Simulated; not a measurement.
# What HF and r²SCAN cost for C3H3GaMg

C3H3GaMg has 8 atoms, and is taken here as neutral and with spin multiplicity 1. A run at the r²SCAN-D4/def2-SVP level (107 basis functions) took 2.4 s, on 2 threads of an Arm Neoverse V1. Every run below took under ten seconds.

Neighbour distances include: Ga–C 2.05 Å, Mg–C 2.04 to 2.48 Å, C–C 1.36 to 1.59 Å, Mg–H 1.63 Å. Single points, computed with an electronic-structure code. Each one ran with 2 threads of an Arm Neoverse V1.
- r²SCAN-D4 (def2-SVP, 107 functions; no search from other starts): 2.4 s; energy −2240.41871 hartree
- HF (STO-3G, 45 functions): 1.1 s; energy −2211.72986 hartree

No ratio is drawn from the two times, since the runs differ in settings.

The r²SCAN-D4/def2-SVP run was launched with `dft run input.yaml --threads 2 --pin off --max-ram 4350MiB --events-out events.jsonl --progress --plain --runs-dir runs`.

Times are wall-clock times, each measured once on a shared host, where other jobs can slow it. The times of the program are those of a development build of December 2026. Unless noted, its times include a search for a lower state from other starts. The results hold for the settings shown, and need not be converged.
